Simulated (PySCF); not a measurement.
The cost of calculations on C4H3FN2Se

C4H3FN2Se (SMILES Fc1cncnc1[SeH]) has 11 atoms, and is taken here as neutral and with spin multiplicity 1. A run at the PBE0/def2-SVP level (145 basis functions) finished in 13 s in PySCF, on 1 thread of an Intel Xeon Platinum 8488C (Sapphire Rapids). Every run below took under a minute.

Neighbour distances include: C–Se 1.88 Å, C–F 1.35 Å, C–N 1.32 to 1.33 Å, C–C 1.38 to 1.40 Å. Single point, run with PySCF 2.14.0 (with in-house routines). Settings: def2-SVP (145 functions); density fitting; continuum solvent, acetonitrile. PBE0 took 13 s on 1 thread of an Intel Xeon Platinum 8488C (Sapphire Rapids). Result: energy −2763.87560 hartree, HOMO–LUMO gap 5.57 eV, dipole 2.17 D.

The geometry is the same as above. NMR calculation, run with PySCF 2.14.0 (with in-house routines). Settings: pcSseg-1 (175 functions); density fitting; continuum solvent, acetonitrile. KT3 took 17 s on 1 thread of an Intel Xeon Platinum 8488C (Sapphire Rapids). Result: mean C shielding 36.2 ppm, mean H shielding 24.41 ppm, HOMO–LUMO gap 3.74 eV.

Times are wall-clock times, each measured once on a host shared with other jobs, which makes it rough. The results hold for the settings shown, and need not be converged.
